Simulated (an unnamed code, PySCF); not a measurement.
GeSi2H8: results and run times by method

GeSi2H8 has 11 atoms, and is taken here with a charge of +1 and with spin multiplicity 2.

Neighbour distances: Ge–Si 2.39 Å, Ge–H 1.55 Å, Si–H 1.51 Å. Single points, run with the unnamed code. Settings: def2-TZVP (170 functions); unrestricted; no search from other starts; started from an earlier run. Each run used 4 threads of an Arm Neoverse V2.

Method     Energy (hartree)  Wall time
PBE-D4     −2659.82740       2.4 s
r²SCAN-D4  −2660.38525       6.0 s
PBE0-D4    −2659.94176       3.6 s

No ratio to PBE-D4 is drawn for r²SCAN-D4 or PBE0-D4, because of a start from an earlier run.

Another geometry was used too. Neighbour distances: Ge–Si 2.38 Å, Ge–H 1.54 Å, Si–H 1.49 Å. Single point, computed with PySCF 2.14.0. Settings: 6-311G** (144 functions); unrestricted MP2 (19 frozen orbitals). Result: energy −2657.96469 hartree, correlation energy −0.45163 hartree.

The MP2/6-311G** run was launched with:
    OMP_NUM_THREADS=1 python run.py

Each time is the wall time of a single run on a shared host, where other jobs can slow it. The unnamed code was a development build of December 2026, and later builds may differ in speed. Results belong to these settings; their convergence is not shown here.
